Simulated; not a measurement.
# CH2NaOZn: results and run times by method

CH2NaOZn has 6 atoms, and is taken here as neutral and with spin multiplicity 2. A run at the r²SCAN-D4/def2-SVP level (84 basis functions) took 3.9 s, on 2 threads of an Arm Neoverse V2. Every run below took under ten seconds.

Neighbour distances include: Na–Zn 2.84 Å, Zn–C 2.08 Å, Na–O 2.15 Å, Na–C 2.83 Å. Single points, run with an electronic-structure code. Settings: unrestricted. Each one ran with 2 threads of an Arm Neoverse V2.
- r²SCAN-D4 (def2-SVP, 84 functions; no search from other starts): 3.9 s; energy −2055.64627 hartree
- HF (STO-3G, 39 functions): 5.1 s; energy −2029.63085 hartree

No cost ratio is given, since the runs differ in settings. ⟨S²⟩ of the unrestricted determinant reaches 1.77, against 0.75 for a pure spin state.

The r²SCAN-D4/def2-SVP run was launched with `dft run input.yaml --threads 2 --pin off --max-ram 4350MiB --events-out events.jsonl --progress --plain --runs-dir runs`.

Times are wall-clock times, each measured once on a shared host, where other jobs can slow it. The program was a development build of December 2026, and later builds may differ in speed. Unless noted, its times include a search for a lower state from other starts. Results belong to these settings; their convergence is not shown here.
